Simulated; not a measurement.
# LiAlSi2H3 at 2 levels of theory: results, times and hardware

LiAlSi2H3 has 7 atoms, and is taken here with a charge of −1 and with spin multiplicity 1. A run at the r²SCAN-D4/def2-SVPD level (108 basis functions) finished in 2.3 s, on 2 threads of an Arm Neoverse V1.

Neighbour distances include: Si–Si 2.22 Å, Al–Si 2.37 to 2.47 Å, Li–Si 2.56 Å, Al–H 1.64 Å. No bond of normal length joins LiAlSi2H2 and H, which come within 2.02 Å. Single points, run with an electronic-structure code. Each one ran with 2 threads of an Arm Neoverse V1.
- r²SCAN-D4 (def2-SVPD, 108 functions; no search from other starts): 2.3 s; energy −830.33924 hartree
- HF (STO-3G, 35 functions): 0.24 s; energy −819.00700 hartree

No cost ratio is given, since the runs differ in settings.

The r²SCAN-D4/def2-SVPD run was launched with `dft run input.yaml --threads 2 --pin off --max-ram 4350MiB --events-out events.jsonl --progress --plain --runs-dir runs`.

Each time is the wall time of a single run on a shared host, where other jobs can slow it. The program was a development build of December 2026, and later builds may differ in speed. Unless noted, its times include a search for a lower state from other starts. The results hold for the settings shown, and need not be converged.
